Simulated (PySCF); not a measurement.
# What PBE and CCSD(T) cost for CH3F4Ta

CH3F4Ta has 9 atoms, and is taken here as neutral and with spin multiplicity 1. A run at the CCSD(T)/def2-SVP level (117 basis functions) needed 6.0 min in PySCF, on 2 threads of an Intel Xeon Platinum 8259CL (Cascade Lake). Every run below took under ten minutes.

Neighbour distances: Ta–F 1.86 to 1.88 Å, Ta–C 2.13 Å, C–H 1.09 to 1.10 Å. Single points, run with PySCF 2.14.0. Settings: density fitting; core potential. Each one ran with 2 threads of an Intel Xeon Platinum 8259CL (Cascade Lake).

| Method | Basis | Energy (hartree) | Correlation energy (hartree) | HOMO–LUMO gap (eV) | Dipole (D) | Wall time | Notes |
| --- | --- | --- | --- | --- | --- | --- | --- |
| PBE-D4 | def2-TZVPP (253 functions) | −496.41302 | – | 5.02 | 1.56 | 29 s |  |
| SVWN5 | def2-TZVPP (253 functions) | −493.80996 | – | 4.93 | 1.70 | 20 s |  |
| r²SCAN-D4 | def2-TZVPP (253 functions) | −496.65822 | – | 5.51 | 1.64 | 44 s |  |
| B3LYP-D4 | def2-TZVPP (253 functions) | −496.83559 | – | 6.84 | 1.69 | 20 s |  |
| PBE0-D4 | def2-TZVPP (253 functions) | −496.36025 | – | 7.34 | 1.70 | 17 s |  |
| ωB97M-V | def2-TZVPP (253 functions) | −496.59583 | – | 11.88 | 1.58 | 1.8 min |  |
| PBE-QIDH | def2-TZVPP (253 functions) | −496.21364 | – | – | – | 21 s | 5 frozen orbitals |
| MP2 | def2-TZVPP (253 functions) | −495.83339 | −1.58553 | – | – | 7.8 s | 5 frozen orbitals |
| CCSD(T) | def2-SVP (117 functions) | −494.88647 | −1.22205 | – | – | 6.0 min | 5 frozen orbitals |

At the same numerical settings on the same kind of machine, ωB97M-V/def2-TZVPP took about 3.7 times as long as PBE-D4/def2-TZVPP, PBE-QIDH/def2-TZVPP about 0.73 times and MP2/def2-TZVPP about 0.27 times. A ratio under one can come from fewer iterations or a quieter host. No ratio to PBE-D4/def2-TZVPP is drawn for CCSD(T)/def2-SVP, since the runs differ in settings.

The CCSD(T)/def2-SVP run was launched with `python input.py`.

Times are wall-clock times, each measured once on a shared host, where other jobs can slow it. The results hold for the settings shown, and need not be converged.
